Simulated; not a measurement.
# The cost of calculations on SiH2SO

SiH2SO (SMILES O[SiH]=S) has 5 atoms, and is taken here as neutral and with spin multiplicity 1. A run at the CCSD(T)/def2-TZVPP level (143 basis functions) took 4.8 s, on 2 threads of an Intel Xeon 6975P-C (Granite Rapids). Every run below took under ten seconds.

Neighbour distances: Si–S 1.93 Å, Si–O 1.62 Å, Si–H 1.48 Å, O–H 0.96 Å. Single points, computed with an electronic-structure code. Settings: def2-TZVPP (143 functions). Each run used 2 threads of an Intel Xeon 6975P-C (Granite Rapids).

| Method | Energy (hartree) | Correlation energy (hartree) | HOMO–LUMO gap (eV) | Wall time | Notes |
| --- | --- | --- | --- | --- | --- |
| PBE-D4 | −763.83469 | – | – | 0.65 s |  |
| r²SCAN-D4 | −764.14185 | – | – | 1.2 s |  |
| B3LYP-D4 | −764.27421 | – | – | 0.90 s |  |
| PBE0-D4 | −763.89044 | – | 5.67 | 0.80 s |  |
| ωB97M-V | −764.16736 | – | – | 2.3 s |  |
| CCSD(T) | −763.18286 | −0.56949 | – | 4.8 s | 11 frozen orbitals |

With matching settings and hardware, ωB97M-V took about 1.9 times as long as r²SCAN-D4, and CCSD(T) about 4.0 times. No ratio to r²SCAN-D4 is drawn for B3LYP-D4 or PBE0-D4, because of a very short run.

The CCSD(T) run was launched with `dft run in.yaml --threads 2 --pin off --events-out ev --progress --plain --max-ram 4352MiB`.

Each time is the wall time of a single run on a shared host, where other jobs can slow it. The times of the program are those of a development build of December 2026. Unless noted, its times include a search for a lower state from other starts. The results hold for the settings shown, and need not be converged.
